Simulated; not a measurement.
# Cs2I2 at 3 levels of theory: results, times and hardware

Cs2I2 has 4 atoms, and is taken here with a charge of +1 and with spin multiplicity 2. A run at the PBE0-D4/def2-TZVP level (158 basis functions) needed 13 s, on 4 threads of an Arm Neoverse V2, building on an earlier run. Every run below took under a minute.

Neighbour distances: Cs–Cs 5.05 Å, Cs–I 3.64 Å. Single points, computed with an electronic-structure code. Settings: def2-TZVP (158 functions); unrestricted; no search from other starts; core potential; started from an earlier run. Each run used 4 threads of an Arm Neoverse V2.

| Method | Energy (hartree) | Wall time |
| --- | --- | --- |
| PBE-D4 | −635.67982 | 9.5 s |
| r²SCAN-D4 | −635.94628 | 20 s |
| PBE0-D4 | −635.71182 | 13 s |

No ratio to PBE-D4 is drawn for r²SCAN-D4 or PBE0-D4, because of a start from an earlier run.

The PBE0-D4 run was launched with `dft run in.yaml --threads 4 --pin off --events-out ev --progress --plain --max-ram 3916MiB`.

Times are wall-clock times, each measured once on a host shared with other jobs, which makes it rough. The program was a development build of December 2026, and later builds may differ in speed. Results belong to these settings; their convergence is not shown here.
